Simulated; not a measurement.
C4H3FS: results and run times by method

C4H3FS has 9 atoms, and is taken here with a charge of +1 and with spin multiplicity 2. A run at the CCSD(T)/def2-TZVPP level (239 basis functions) finished in 9.5 s, on one NVIDIA H100 GPU and 2 threads of an AMD EPYC 7R13 (Zen 3).

Neighbour distances: C–S 1.70 to 1.71 Å, C–F 1.33 Å, C–C 1.36 to 1.41 Å, C–H 1.08 Å. Single points, computed with an electronic-structure code. Settings: unrestricted.

Method     Basis                       Energy (hartree)  Correlation energy (hartree)  Wall time  Hardware                                            Notes
PBE-D4     def2-TZVPP (239 functions)  −651.58162        –                             8.5 s      2 threads, AMD EPYC 7R13 (Zen 3)
r²SCAN-D4  def2-TZVPP (239 functions)  −651.87761        –                             17 s       2 threads, AMD EPYC 7R13 (Zen 3)
B3LYP-D4   def2-TZVPP (239 functions)  −652.05650        –                             15 s       2 threads, AMD EPYC 7R13 (Zen 3)
PBE0-D4    def2-TZVPP (239 functions)  −651.61780        –                             14 s       2 threads, AMD EPYC 7R13 (Zen 3)
ωB97M-V    def2-TZVPP (239 functions)  −651.92394        –                             52 s       2 threads, AMD EPYC 7R13 (Zen 3)
B2PLYP     def2-TZVPP (239 functions)  −651.71017        –                             22 s       2 threads, AMD EPYC 7R13 (Zen 3)                    10 frozen orbitals
MP2        def2-QZVPP (445 functions)  −651.06818        −1.06488                      14 s       1 × NVIDIA H100 + 2 threads, AMD EPYC 7R13 (Zen 3)  10 frozen orbitals
CCSD(T)    def2-TZVPP (239 functions)  −651.05672        −1.07535                      9.5 s      1 × NVIDIA H100 + 2 threads, AMD EPYC 7R13 (Zen 3)  10 frozen orbitals

No ratio to PBE-D4/def2-TZVPP is drawn for the higher levels, because of different hardware or settings or searches for a lower state.

The CCSD(T)/def2-TZVPP run was launched with:
    dft run in.yaml --threads 2 --pin off --events-out ev --progress --plain --max-ram 31744MiB --backend cuda --devices 0, --max-vram 18GiB

Each time is the wall time of a single run on a host shared with other jobs, which makes it rough. Other jobs may have used the GPU too. The times of the program are those of a development build of December 2026. Unless noted, its times include a search for a lower state from other starts. Results belong to these settings; their convergence is not shown here.
